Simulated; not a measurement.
# In13As13H30: results and run times by method

In13As13H30 has 56 atoms, and is taken here with a charge of −1 and with spin multiplicity 2. A run at the B3LYP-D4/def2-SVP level (904 basis functions) took 34 s, on one NVIDIA H100 GPU and 11 threads of an AMD EPYC 7R13 (Zen 3), building on an earlier run. Every run below took under a minute.

Neighbour distances: In–As 2.60 to 2.72 Å, In–H 1.72 to 1.73 Å, As–H 1.51 to 1.52 Å. Single points, run with an electronic-structure code. Settings: def2-SVP (904 functions); unrestricted; no search from other starts; density fitting; core potential. Each run used one NVIDIA H100 GPU and 11 threads of an AMD EPYC 7R13 (Zen 3).

| Method | Energy (hartree) | Wall time | Notes |
| --- | --- | --- | --- |
| PBE-D4 | −31548.99545 | 15 s | started from an earlier run |
| B3LYP-D4 | −31554.86319 | 34 s | started from an earlier run |
| PBE0-D4 | −31549.89883 | 31 s |  |

No ratio to PBE-D4 is drawn for B3LYP-D4 or PBE0-D4, because of different settings or a start from an earlier run.

The B3LYP-D4 run was launched with `dft run in.yaml --threads 11 --pin off --events-out ev --progress --plain --max-ram 174080MiB --backend cuda --devices 0, --max-vram 75GiB`.

Each time is the wall time of a single run on a shared host, where other jobs can slow it. The program was a development build of December 2026, and later builds may differ in speed. Results belong to these settings; their convergence is not shown here.
